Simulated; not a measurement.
# BH3SCl2 at 2 levels of theory: results, times and hardware

BH3SCl2 has 7 atoms, and is taken here as neutral and with spin multiplicity 1. A geometry optimisation at the PBE0-D4/6-31G* level (78 basis functions) took 41 s, on 1 thread of an Intel Xeon 6975P-C (Granite Rapids). Every run below took under a minute.

Neighbour distances at the start include: B–Cl 1.74 Å, B–S 1.86 Å, Cl–H 1.33 Å, S–H 1.35 Å. No bond of normal length joins BH2SCl and HCl, which come within 2.60 Å. Geometry optimisation, computed with an electronic-structure code. Settings: 6-31G* (78 functions). PBE0-D4 took 41 s on 1 thread of an Intel Xeon 6975P-C (Granite Rapids). Result: energy −1344.77568 hartree, dipole 2.28 D.

Neighbour distances at the start include: B–Cl 1.76 Å, B–S 1.86 Å, Cl–H 1.34 Å, S–H 1.37 Å. No bond of normal length joins BH2SCl and HCl, which come within 2.60 Å. Geometry optimisation, computed with an electronic-structure code. Settings: def2-SVP (83 functions). BLYP-D4 took 25 s on 1 thread of an Arm Neoverse V1. Result: energy −1344.85302 hartree, dipole 1.94 D.

The PBE0-D4/6-31G* run was launched with `dft run input.yaml --threads 1 --pin off --max-ram 2048MiB --backend cpu --events-out ev --progress --plain --runs-dir out`.

Times are wall-clock times, each measured once on a host shared with other jobs, which makes it rough. The program was a development build of December 2026, and later builds may differ in speed. Unless noted, its times include a search for a lower state from other starts. The results hold for the settings shown, and need not be converged.
